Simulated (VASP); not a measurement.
# The cost of calculations on Mn2S3

The system is a crystal of composition Mn2S3. A run at the r²SCAN level (5 atoms, 10×10×4 k mesh) finished in 27 min in VASP, with 1 MPI rank on an AMD EPYC (Zen 5).

Cell: 5 atoms, space group P4/mmm, edges of 3.245, 3.245 and 10.271 Å, angles of 90°, 21.63 Å³ per atom. Single points with forces, stress and populations, computed with VASP 6.6.1. Settings: a 10×10×4 k mesh; spin-polarised. Hardware for each run: 1 MPI rank on an AMD EPYC (Zen 5).
- PBE (plane waves to 500 eV with PAW (Mn_pv, S)): 6.0 min; no gap, pressure 0.0 GPa, largest force 0.005 eV/Å, net moment 7.50 μB
- r²SCAN (plane waves to 550 eV with PAW (Mn_pv, S); also fields on a grid): 27 min; no gap, pressure 2.9 GPa, largest force 0.176 eV/Å, net moment 7.96 μB

No cost ratio is given, since the runs differ in settings. The time of r²SCAN includes a first step with PBE, which took 6.5 min.

Each step of the r²SCAN run was launched with `mpirun -np 1 vasp_std > vasp.out`.

Times are wall-clock times, each measured once on a shared host, where other jobs can slow it. The results hold for the settings shown, and need not be converged.
